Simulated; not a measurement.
The cost of calculations on CH2ClFO

CH2ClFO (SMILES OC(F)Cl) has 6 atoms, and is taken here as neutral and with spin multiplicity 1. A run at the CCSD(T)/def2-TZVPP level (163 basis functions) needed 29 s, on 2 threads of an Arm Neoverse V2.

Neighbour distances include: C–Cl 1.79 Å, C–F 1.36 Å, C–O 1.35 Å, O–H 0.97 Å. Single points, computed with an electronic-structure code. Each one ran with 2 threads of an Arm Neoverse V2.

Method     Basis                       Energy (hartree)  Correlation energy (hartree)  HOMO–LUMO gap (eV)  Dipole (D)  Wall time  Notes
BLYP-D4    def2-TZVPP (163 functions)  −674.65651        –                             6.77                –           1.2 s
revPBE-D4  def2-TZVPP (163 functions)  −674.54611        –                             6.89                –           1.2 s
B97M-V     def2-TZVPP (163 functions)  −674.50530        –                             7.71                –           5.5 s
r²SCAN-D4  def2-TZVPP (163 functions)  −674.55776        –                             7.55                0.90        2.9 s      also forces
BHLYP-D4   def2-TZVPP (163 functions)  −674.58919        –                             11.95               –           1.8 s
HSE06-D4   def2-TZVPP (163 functions)  −674.30190        –                             8.75                –           1.9 s
PBE0-D4    def2-TZVPP (163 functions)  −674.31904        –                             9.54                –           1.7 s
B2PLYP     def2-TZVPP (163 functions)  −674.42075        –                             –                   –           2.6 s      8 frozen orbitals
MP2        def2-QZVPP (301 functions)  −673.87956        −0.91919                      –                   –           8.5 s      8 frozen orbitals
RPA@PBE    def2-TZVPP (163 functions)  −674.19651        −1.30858                      –                   –           2.5 s      8 frozen orbitals
CCSD(T)    def2-TZVPP (163 functions)  −673.83747        −0.89940                      –                   –           29 s       8 frozen orbitals

With matching settings and hardware, B2PLYP/def2-TZVPP took about 2.1 times as long as BLYP-D4/def2-TZVPP, RPA@PBE/def2-TZVPP about 2.0 times and CCSD(T)/def2-TZVPP about 23 times. No ratio to BLYP-D4/def2-TZVPP is drawn for r²SCAN-D4/def2-TZVPP or MP2/def2-QZVPP, since the runs differ in settings.

The CCSD(T)/def2-TZVPP run was launched with:
    dft run in.yaml --threads 2 --pin off --events-out ev --progress --plain --max-ram 4352MiB

Times are wall-clock times, each measured once on a shared host, where other jobs can slow it. The program was a development build of December 2026, and later builds may differ in speed. Unless noted, its times include a search for a lower state from other starts. Results belong to these settings; their convergence is not shown here.
